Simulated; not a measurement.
# Li6: results and run times by method

Li6 has 6 atoms, and is taken here with a charge of +1 and with spin multiplicity 2. A run at the CCSD(T)/def2-TZVPP level (114 basis functions) needed 8.0 s, on 4 threads of an Intel Xeon Platinum 8581C (Emerald Rapids), building on an earlier run.

Neighbour distances: Li–Li 2.67 to 2.89 Å. Single points, computed with an electronic-structure code. Settings: unrestricted. Each run used 4 threads of an Intel Xeon Platinum 8581C (Emerald Rapids).

| Method | Basis | Energy (hartree) | Correlation energy (hartree) | Wall time | Notes |
| --- | --- | --- | --- | --- | --- |
| PBE | def2-TZVP (84 functions) | −44.77956 | – | 1.8 s | no search from other starts; started from an earlier run |
| r²SCAN | def2-TZVP (84 functions) | −44.88428 | – | 2.8 s | no search from other starts; started from an earlier run |
| HSE06 | pcseg-2 (90 functions) | −44.80010 | – | 3.0 s | no search from other starts; also forces |
| PBE0 | def2-TZVP (84 functions) | −44.80576 | – | 10 s |  |
| CCSD(T) | def2-TZVPP (114 functions) | −44.81737 | −0.28736 | 8.0 s | no frozen orbitals; no search from other starts; started from an earlier run |

No ratio to PBE/def2-TZVP is drawn for the higher levels, because of different settings or a start from an earlier run. ⟨S²⟩ of the unrestricted determinant reaches 1.66, against 0.75 for a pure spin state. The T1 diagnostic reaches 0.086, so coupled cluster is less dependable here than usual.

The CCSD(T)/def2-TZVPP run was launched with `dft run in.yaml --threads 4 --pin off --events-out ev --progress --plain --max-ram 3916MiB`.

Each time is the wall time of a single run on a shared host, where other jobs can slow it. The times of the program are those of a development build of December 2026. Unless noted, its times include a search for a lower state from other starts. The results hold for the settings shown, and need not be converged.
